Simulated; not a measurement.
# C8H5N at 3 levels of theory: results, times and hardware

C8H5N (SMILES C#CC1(C#N)C=CC=C1) has 14 atoms, and is taken here as neutral and with spin multiplicity 1. A run at the CCSD(T)/def2-SVP level (151 basis functions) needed 41 s, on 4 threads of an Arm Neoverse V1. Every run below took under a minute.

Neighbour distances: C–N 1.16 Å, C–C 1.21 to 1.52 Å, C–H 1.07 to 1.09 Å. Single points, run with an electronic-structure code. Each run used 4 threads of an Arm Neoverse V1.
- MP2 (def2-TZVPP, 349 functions; 9 frozen orbitals): 11 s; energy −361.72384 hartree, correlation energy −1.41788 hartree
- CCSD(T) (def2-SVP, 151 functions; 9 frozen orbitals): 41 s; energy −361.17886 hartree, correlation energy −1.27483 hartree

No ratio is drawn from the two times, since the runs differ in settings.

Another geometry was used too. Neighbour distances: C–N 1.14 Å, C–C 1.20 to 1.51 Å, C–H 1.05 to 1.08 Å. Single point, computed with an electronic-structure code. Settings: def2-SVP (151 functions); no search from other starts. r²SCAN-D4 took 2.3 s on 4 threads of an Arm Neoverse V1. Result: energy −361.97792 hartree.

The CCSD(T)/def2-SVP run was launched with `dft run input.yaml --threads 4 --pin off --max-ram 7830MiB --events-out events.jsonl --progress --plain --runs-dir runs`.

Times are wall-clock times, each measured once on a host shared with other jobs, which makes it rough. The times of the program are those of a development build of December 2026. Unless noted, its times include a search for a lower state from other starts. Results belong to these settings; their convergence is not shown here.
